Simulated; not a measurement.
# Timings for B2N3: PBE, MP2 and more

B2N3 has 5 atoms, and is taken here with a charge of −1 and with spin multiplicity 1. A run at the MP2/def2-TZVPD level (185 basis functions) finished in 6.0 s, on 4 threads of an Arm Neoverse V2, building on an earlier run. Every run below took under a minute.

Neighbour distances: B–N 1.32 to 1.34 Å. Single points, computed with an electronic-structure code. Settings: no search from other starts. Hardware for each run: 4 threads of an Arm Neoverse V2.

| Method | Basis | Energy (hartree) | Correlation energy (hartree) | HOMO–LUMO gap (eV) | Wall time | Notes |
| --- | --- | --- | --- | --- | --- | --- |
| PBE-D4 | def2-TZVPD (185 functions) | −213.76785 | – | – | 2.2 s | started from an earlier run |
| r²SCAN-D4 | def2-TZVPD (185 functions) | −213.89329 | – | – | 7.0 s | started from an earlier run |
| HF | 6-31G (45 functions) | −212.53467 | – | 6.40 | 0.35 s |  |
| B3LYP-D4 | def2-TZVPD (185 functions) | −214.02889 | – | 1.15 | 3.0 s | started from an earlier run |
| HSE06-D4 | def2-TZVPD (185 functions) | −213.72939 | – | 0.75 | 2.9 s | started from an earlier run |
| ωB97X-V | def2-TZVPD (185 functions) | −213.90175 | – | 5.40 | 8.5 s | started from an earlier run |
| B2PLYP | def2-TZVPD (185 functions) | −213.85938 | – | – | 11 s | 5 frozen orbitals; started from an earlier run |
| MP2 | def2-TZVPD (185 functions) | −213.51003 | −0.81656 | – | 6.0 s | 5 frozen orbitals; started from an earlier run |

No ratio to PBE-D4/def2-TZVPD is drawn for the higher levels, because of a start from an earlier run.

The MP2/def2-TZVPD run was launched with `dft run in.yaml --threads 4 --pin off --events-out ev --progress --plain --max-ram 3916MiB`.

Times are wall-clock times, each measured once on a host shared with other jobs, which makes it rough. The times of the program are those of a development build of December 2026. Results belong to these settings; their convergence is not shown here.
